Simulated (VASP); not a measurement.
# RuHg2 at 2 levels of theory: results, times and hardware

The system is a crystal of composition RuHg2. A relaxation of cell and atoms at the r²SCAN level (6 atoms, 8×8×8 k mesh) needed 29 min in VASP, with 1 MPI rank on an AMD EPYC (Zen 5).

Starting cell: 6 atoms, space group Fd-3m, edges of 5.519 Å, angles of 60°, 19.82 Å³ per atom. Relaxations of cell and atoms, run with VASP 6.6.1. Settings: an 8×8×8 k mesh; no spin polarisation.
- PBE (plane waves to 600 eV with PAW (Hg, Ru_pv)): 18 min with 1 MPI rank on a virtual AMD Turin; relaxed volume 20.01 Å³/atom, no gap
- r²SCAN (plane waves to 550 eV with PAW (Hg, Ru_pv)): 29 min with 1 MPI rank on an AMD EPYC (Zen 5); relaxed volume 19.49 Å³/atom, no gap

No cost ratio is given, since the runs differ in hardware and settings. The time of r²SCAN includes a first relaxation with PBE, which took 4.2 min. A busy host probably lengthened the run of PBE.

Each step of the r²SCAN run was launched with `mpirun -np 1 vasp_std > vasp.out`.

Times are wall-clock times, each measured once on a shared host, where other jobs can slow it. The results hold for the settings shown, and need not be converged.
